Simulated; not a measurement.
How long does CCSD(T) take for CH6Cl2O2Si2?

CH6Cl2O2Si2 (SMILES O[SiH2]C[Si](O)(Cl)Cl) has 13 atoms, and is taken here as neutral and with spin multiplicity 1. A run at the CCSD(T)/def2-TZVPP level (345 basis functions) finished in 15 s, on one NVIDIA H100 GPU and 2 threads of an AMD EPYC 7R13 (Zen 3). Every run below took under a minute.

Neighbour distances include: Si–Cl 2.05 Å, Si–O 1.64 Å, Si–C 1.83 to 1.88 Å, Si–H 1.48 to 1.49 Å. Single points, run with an electronic-structure code. Hardware for each run: one NVIDIA H100 GPU and 2 threads of an AMD EPYC 7R13 (Zen 3).

Method     Basis                       Energy (hartree)  Correlation energy (hartree)  HOMO–LUMO gap (eV)  Dipole (D)  Wall time  Notes
PBE-D4     def2-TZVPP (345 functions)  −1691.04102       –                             6.37                1.27        3.9 s      also forces
r²SCAN-D4  def2-TZVPP (345 functions)  −1691.72245       –                             7.23                1.27        3.9 s      also forces
PBE0-D4    def2-TZVPP (345 functions)  −1691.18130       –                             8.76                –           5.0 s
ωB97M-V    def2-TZVPP (345 functions)  −1691.77974       –                             12.61               1.32        8.5 s      also forces
ωB97X-V    def2-TZVPP (345 functions)  −1691.63698       –                             13.16               –           4.3 s
B2PLYP     def2-TZVPP (345 functions)  −1691.29207       –                             –                   –           5.5 s      23 frozen orbitals
MP2        def2-QZVPP (631 functions)  −1689.76581       −1.38053                      –                   –           7.5 s      23 frozen orbitals
CCSD(T)    def2-TZVPP (345 functions)  −1689.71754       −1.38511                      –                   –           15 s       23 frozen orbitals

No ratio to PBE-D4/def2-TZVPP is drawn for the higher levels, because of different settings or a GPU on a shared host.

The CCSD(T)/def2-TZVPP run was launched with:
    dft run in.yaml --threads 2 --pin off --events-out ev --progress --plain --max-ram 32768MiB --backend cuda --devices 0, --max-vram 18GiB

Times are wall-clock times, each measured once on a shared host, where other jobs can slow it. Other jobs may have used the GPU too. The times of the program are those of a development build of December 2026. Unless noted, its times include a search for a lower state from other starts. Results belong to these settings; their convergence is not shown here.
